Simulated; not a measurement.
# The cost of calculations on GeSe5

GeSe5 has 6 atoms, and is taken here as neutral and with spin multiplicity 3, which need not be its ground state. A run at the B2PLYP/def2-SVP level (192 basis functions) took 23 s, on 4 threads of an Arm Neoverse V2, building on an earlier run.

Neighbour distances: Se–Se 2.27 to 2.77 Å, Ge–Se 2.19 to 2.38 Å. Single points, run with an electronic-structure code. Settings: unrestricted; no search from other starts. Each one ran with 4 threads of an Arm Neoverse V2.

| Method | Basis | Energy (hartree) | Wall time | Notes |
| --- | --- | --- | --- | --- |
| PBE-D4 | def2-SVP (192 functions) | −14081.07625 | 6.5 s | started from an earlier run |
| B97M-V | def2-SVP (192 functions) | −14080.57460 | 28 s | started from an earlier run |
| r²SCAN-D4 | def2-SVP (192 functions) | −14083.13269 | 16 s | started from an earlier run |
| HF | STO-3G (108 functions) | −13919.63612 | 6.5 s |  |
| PBE0-D4 | def2-SVP (192 functions) | −14081.47916 | 8.5 s | started from an earlier run |
| B2PLYP | def2-SVP (192 functions) | −14080.80997 | 23 s | 54 frozen orbitals; started from an earlier run |

No ratio to PBE-D4/def2-SVP is drawn for the higher levels, because of a start from an earlier run. ⟨S²⟩ of the unrestricted determinant reaches 2.38, against 2.00 for a pure spin state.

The B2PLYP/def2-SVP run was launched with `dft run in.yaml --threads 4 --pin off --events-out ev --progress --plain --max-ram 4787MiB`.

Times are wall-clock times, each measured once on a shared host, where other jobs can slow it. The times of the program are those of a development build of December 2026. The results hold for the settings shown, and need not be converged.
